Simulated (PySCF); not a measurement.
C3H5NOSSi: results and run times by method

C3H5NOSSi (SMILES [SiH3]Sc1ccon1) has 12 atoms, and is taken here as neutral and with spin multiplicity 1. An NMR calculation at the B3LYP/pcSseg-1 level (158 basis functions) needed 14 s in PySCF, on 1 thread of an Arm Neoverse V1. Every run below took under a minute.

Neighbour distances include: Si–S 2.17 Å, C–S 1.75 Å, N–O 1.36 Å, C–O 1.33 Å. NMR calculations, computed with PySCF 2.14.0 (with in-house routines). Settings: pcSseg-1 (158 functions); density fitting. Each one ran with 1 thread of an Arm Neoverse V1.

Method   Mean C shielding (ppm)  Mean H shielding (ppm)  HOMO–LUMO gap (eV)  Wall time
LDA      33.4                    24.89                   4.30                19 s
BP86     37.6                    25.47                   4.40                22 s
B3LYP    32.3                    25.68                   6.02                14 s
LC-ωPBE  37.5                    25.59                   11.34               27 s
WP04     23.7                    26.23                   5.38                14 s

With matching settings and hardware, B3LYP took about 0.74 times as long as LDA. A ratio under one can come from fewer iterations or a quieter host.

Times are wall-clock times, each measured once on a shared host, where other jobs can slow it. The results hold for the settings shown, and need not be converged.
